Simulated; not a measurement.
# What PBE and B2PLYP cost for CH2

CH2 has 3 atoms, and is taken here as neutral and with spin multiplicity 5, which need not be its ground state. A run at the B2PLYP/def2-QZVPP level (117 basis functions) finished in 3.5 s, on 1 thread of an Arm Neoverse V2. Every run below took under ten seconds.

Neighbour distances: C–H 1.08 Å. Single points, run with an electronic-structure code. Settings: unrestricted.

| Method | Basis | Energy (hartree) | Correlation energy (hartree) | Wall time | Hardware | Notes |
| --- | --- | --- | --- | --- | --- | --- |
| BLYP | def2-QZVPP (117 functions) | −38.74019 | – | 0.84 s | 1 thread, Arm Neoverse V2 |  |
| PBE | def2-QZVPP (117 functions) | −38.70565 | – | 0.78 s | 1 thread, Arm Neoverse V2 |  |
| B97M-V | def2-QZVPP (117 functions) | −38.75996 | – | 2.5 s | 1 thread, Arm Neoverse V2 |  |
| r²SCAN | def2-QZVPP (117 functions) | −38.74355 | – | 1.5 s | 1 thread, Arm Neoverse V2 |  |
| HF | def2-QZVPP (117 functions) | −38.53836 | – | 1.3 s | 1 thread, Arm Neoverse V2 |  |
| B3LYP | def2-QZVPP (117 functions) | −38.75874 | – | 0.90 s | 1 thread, Arm Neoverse V2 |  |
| PBE0 | def2-QZVPP (117 functions) | −38.70835 | – | 0.90 s | 1 thread, Arm Neoverse V2 |  |
| ωB97M-V | def2-QZVPP (117 functions) | −38.72336 | – | 2.7 s | 1 thread, Arm Neoverse V2 |  |
| B2PLYP | def2-QZVPP (117 functions) | −38.71459 | – | 3.5 s | 1 thread, Arm Neoverse V2 | 1 frozen orbital |
| RPA@PBE | cc-pVDZ (24 functions) | −38.68858 | −0.18736 | 0.63 s | 1 thread, Arm Neoverse V1 | 1 frozen orbital |

No ratio to PBE/def2-QZVPP is drawn for the higher levels, because of different hardware or settings or searches for a lower state.

Another geometry was used too. Neighbour distances: C–H 1.08 Å. No bond of normal length joins CH and H, which come within 3.65 Å. The geometry need not be a minimum. Single point, run with an electronic-structure code. Settings: cc-pVDZ (24 functions); restricted open-shell. full CI (1 frozen orbital) took 4.9 s on 1 thread of an Intel Xeon 6975P-C (Granite Rapids). Result: energy −38.85807 hartree.

The B2PLYP/def2-QZVPP run was launched with `dft run in.yaml --threads 1 --pin off --events-out ev --progress --plain --max-ram 2393MiB`.

Times are wall-clock times, each measured once on a host shared with other jobs, which makes it rough. The program was a development build of December 2026, and later builds may differ in speed. Unless noted, its times include a search for a lower state from other starts. Results belong to these settings; their convergence is not shown here.
